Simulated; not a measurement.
# The cost of calculations on Ga35N35O

The system is a supercell of composition Ga35N35O with a charge of −2 per cell. A run at the HSE06 level (71 atoms, 1×1×1 shifted k mesh) took 18 s, on one NVIDIA H100 GPU and 4 threads of an AMD EPYC 7R13 (Zen 3), building on an earlier run.

Cell: 71 atoms, edges of 9.656, 9.656 and 10.487 Å, angles of 90°, 90° and 120°, 11.93 Å³ per atom. Single points with forces, computed with an electronic-structure code. Settings: no spin polarisation. Each one ran with one NVIDIA H100 GPU and 4 threads of an AMD EPYC 7R13 (Zen 3).

| Method | Basis | k mesh | Gap (eV) | Largest force (eV/Å) | Wall time | Notes |
| --- | --- | --- | --- | --- | --- | --- |
| PBE | PAW (an earlier set), 420 eV | 2×2×2 shifted | 1.71 | 0.096 | 7.0 s | started from an earlier run; also populations and analysis of states |
| r²SCAN | PAW (an earlier set), 500 eV | 2×2×2 shifted | 2.08 | 0.381 | 5.5 s |  |
| HSE06 | PAW (an earlier set), 420 eV | 1×1×1 shifted | 3.59 | 0.362 | 18 s | started from an earlier run; also populations and analysis of states |

No ratio to PBE is drawn for r²SCAN or HSE06, since the runs differ in settings.

Times are wall-clock times, each measured once on a shared host, where other jobs can slow it. Other jobs may have used the GPU too. The times of the program are those of a development build of December 2026. Gaps lie between the cell's highest filled and lowest empty level on the k mesh. The 1×1×1 mesh is coarse, and a denser one would cost more. The results hold for the settings shown, and need not be converged.
